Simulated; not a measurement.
# Timings for BSiNH6: PBE, CCSD(T) and more

BSiNH6 has 9 atoms, and is taken here as neutral and with spin multiplicity 1. A run at the CCSD(T)/def2-TZVPP level (188 basis functions) finished in 31 s, on 2 threads of an Arm Neoverse V1.

Neighbour distances: B–N 1.23 Å, Si–H 1.48 to 1.49 Å, N–H 0.99 Å, B–H 1.17 Å. No bond of normal length joins BNH2 and SiH4, which come within 3.07 Å. Single points, computed with an electronic-structure code. Settings: def2-TZVPP (188 functions). Hardware for each run: 2 threads of an Arm Neoverse V1.

| Method | Energy (hartree) | Correlation energy (hartree) | HOMO–LUMO gap (eV) | Wall time | Notes |
| --- | --- | --- | --- | --- | --- |
| PBE-D4 | −372.45031 | – | – | 1.6 s |  |
| r²SCAN-D4 | −372.63915 | – | – | 3.2 s |  |
| B3LYP-D4 | −372.76758 | – | – | 2.5 s |  |
| PBE0-D4 | −372.48994 | – | 9.13 | 2.2 s |  |
| ωB97M-V | −372.64990 | – | – | 7.5 s |  |
| CCSD(T) | −372.09578 | −0.50863 | – | 31 s | 7 frozen orbitals |

At the same numerical settings on the same kind of machine, r²SCAN-D4 took about 2.0 times as long as PBE-D4, ωB97M-V about 4.7 times and CCSD(T) about 19 times.

The CCSD(T) run was launched with `dft run in.yaml --threads 2 --pin off --events-out ev --progress --plain --max-ram 4352MiB`.

Times are wall-clock times, each measured once on a shared host, where other jobs can slow it. The times of the program are those of a development build of December 2026. Unless noted, its times include a search for a lower state from other starts. The results hold for the settings shown, and need not be converged.
